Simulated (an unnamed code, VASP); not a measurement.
# Timings for BaZrS3: PBE, HSE06 and more

The system is a crystal of composition BaZrS3. A run at the HSE06 level (5 atoms, 4×4×4 k mesh) finished in 60 min in VASP, with 1 MPI rank on an Intel Xeon Platinum 8375C (Ice Lake).

Cell: 5 atoms, space group Pm-3m, edges of 5.032 Å, angles of 90°, 25.48 Å³ per atom. Single points, run with VASP 6.6.1. Settings: no spin polarisation. Each run used 1 MPI rank on an Intel Xeon Platinum 8375C (Ice Lake).
- PBE (plane waves to 520 eV with PAW (Ba_sv, S, Zr_sv); 6×6×6 mesh): 70 s; gap 0.49 eV, pressure 0.6 GPa
- HSE06 (plane waves to 400 eV with PAW (Ba_sv, S, Zr_sv); 4×4×4 mesh; also fields on a grid): 60 min; gap 1.20 eV, pressure −0.5 GPa

No cost ratio is given, since the runs differ in settings. The time of HSE06 includes a first step with PBE, which took 20 s.

Starting cell: 5 atoms, space group Pm-3m, edges of 4.749 Å, angles of 90°, 21.42 Å³ per atom. Relaxation of cell and atoms, run with the unnamed code. Settings: plane waves to 500 eV with PAW; a 4×4×4 k mesh; no spin polarisation. r²SCAN result: relaxed volume 25.49 Å³/atom, gap 0.79 eV.

Each step of the HSE06 run was launched with `mpirun -np 1 vasp_std > vasp.out`.

Each time is the wall time of a single run on a host shared with other jobs, which makes it rough. Gaps are read on the k mesh, which can miss the band edges. Results belong to these settings; their convergence is not shown here.
